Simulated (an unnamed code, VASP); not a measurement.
# How long does r²SCAN take for LuTlSe2?

The system is a crystal of composition LuTlSe2. A relaxation of cell and atoms at the r²SCAN+rVV10 level (8 atoms, 4×4×4 k mesh) took 32 s in the unnamed code, on 4 threads of an AMD EPYC 9R45 (Zen 5).

Starting cell: 8 atoms, space group I-42d, edges of 6.942 Å, angles of 113.8°, 113.8° and 101.1°, 31.69 Å³ per atom. Relaxation of cell and atoms, run with the unnamed code. Further output: fields on a grid. Settings: plane waves to 500 eV with PAW; a 4×4×4 k mesh; no spin polarisation. r²SCAN+rVV10 took 32 s on 4 threads of an AMD EPYC 9R45 (Zen 5). Result: relaxed volume 32.24 Å³/atom, gap 2.60 eV.

The cell is the same as at the start above. Single point with forces and stress, run with VASP 6.6.1. Settings: plane waves to 600 eV with PAW (Lu, Se, Tl_d); a 6×6×6 k mesh; no spin polarisation; PBEsol. Result: gap 2.16 eV, pressure 0.2 GPa, largest force 0.033 eV/Å.

The r²SCAN+rVV10 run was launched with `dft run input.yaml --threads 4 --pin off --max-ram 4608MiB --backend cpu --events-out ev --progress --plain --runs-dir out`.

Each time is the wall time of a single run on a shared host, where other jobs can slow it. The times of the unnamed code are those of a development build of December 2026. Gaps are read on the k mesh, which can miss the band edges. The results hold for the settings shown, and need not be converged.
